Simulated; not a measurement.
# The cost of calculations on Cu2ZnGeS4

The system is a crystal of composition Cu2ZnGeS4. A run at the r²SCAN level (8 atoms, 8×8×8 k mesh) finished in 85 s, on 2 threads of an Arm Neoverse V1. Every run below took under five minutes.

Cell: 8 atoms, space group I-4, edges of 6.464 Å, angles of 131.5°, 131.5° and 71°, 18.53 Å³ per atom. Single points with forces, stress and bands on a path, run with an electronic-structure code. Settings: an 8×8×8 k mesh; no spin polarisation. Each run used 2 threads of an Arm Neoverse V1.
- PBE (plane waves to 420 eV with PAW): 40 s; gap 0.68 eV, pressure 2.6 GPa, largest force 0.202 eV/Å
- r²SCAN (plane waves to 500 eV with PAW): 85 s; gap 1.02 eV, pressure 0.0 GPa, largest force 0.001 eV/Å

No cost ratio is given, since the runs differ in settings.

The r²SCAN run was launched with `dft run input.yaml --threads 2 --pin off --max-ram 3686MiB --backend cpu --events-out ev --progress --plain --runs-dir out`.

Times are wall-clock times, each measured once on a shared host, where other jobs can slow it. The program was a development build of December 2026, and later builds may differ in speed. Gaps are read on the k mesh, which can miss the band edges. The results hold for the settings shown, and need not be converged.
